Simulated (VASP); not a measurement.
# The cost of calculations on La2Tl2

The system is a slab of composition La2Tl2. A run at the r²SCAN level (4 atoms, 7×7×1 k mesh) took 20 min in VASP, with 1 MPI rank on an AMD EPYC (Zen 5).

Cell: 4 atoms, edges of 3.978, 3.978 and 22.966 Å, angles of 90°. Single point with forces and stress, computed with VASP 6.6.1. Settings: plane waves to 440 eV with PAW (La, Tl_d); a 7×7×1 k mesh; no spin polarisation. r²SCAN took 20 min with 1 MPI rank on an AMD EPYC (Zen 5). Result: no gap, largest force 0.334 eV/Å.

The time of r²SCAN includes a first step with PBE, which took 2.5 min.

Another structure of this composition: 4 atoms, edges of 3.936, 3.936 and 22.904 Å, angles of 90°. Single point with forces and stress, run with VASP 6.6.1. Settings: plane waves to 400 eV with PAW (La, Tl_d); a 4×4×1 k mesh; no spin polarisation. LDA took 3.5 min with 1 MPI rank on an Intel Xeon Platinum 8481C (Sapphire Rapids). Result: no gap, largest force 0.567 eV/Å.

The forces show that the atoms are well away from equilibrium.

Each step of the r²SCAN run was launched with `mpirun -np 1 vasp_std > vasp.out`.

Each time is the wall time of a single run on a host shared with other jobs, which makes it rough. The results hold for the settings shown, and need not be converged.
